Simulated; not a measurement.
What PBE0 and CCSD(T) cost for C2H5CaClSi

C2H5CaClSi has 10 atoms, and is taken here as neutral and with spin multiplicity 1. A run at the CCSD(T)/def2-SVP level (113 basis functions) finished in 10 s, on 2 threads of an Arm Neoverse V2. Every run below took under a minute.

Neighbour distances include: Ca–Cl 2.45 Å, Ca–Si 2.73 Å, Ca–C 2.56 Å, Si–C 1.80 to 1.91 Å. Single points, run with an electronic-structure code. Each one ran with 2 threads of an Arm Neoverse V2.

Method   Basis                       Energy (hartree)  Correlation energy (hartree)  HOMO–LUMO gap (eV)  Dipole (D)  Wall time  Notes
PBE0     def2-TZVPD (244 functions)  −1506.06655       –                             4.74                3.06        9.9 s      also forces
MP2      def2-TZVPP (252 functions)  −1504.80836       −0.86166                      –                   –           6.3 s      17 frozen orbitals
CCSD(T)  def2-SVP (113 functions)    −1504.22977       −0.71063                      –                   –           10 s       17 frozen orbitals

No ratio to PBE0/def2-TZVPD is drawn for MP2/def2-TZVPP or CCSD(T)/def2-SVP, since the runs differ in settings.

The CCSD(T)/def2-SVP run was launched with:
    dft run input.yaml --threads 2 --pin off --max-ram 4350MiB --events-out events.jsonl --progress --plain --runs-dir runs

Times are wall-clock times, each measured once on a shared host, where other jobs can slow it. The program was a development build of December 2026, and later builds may differ in speed. Unless noted, its times include a search for a lower state from other starts. Results belong to these settings; their convergence is not shown here.
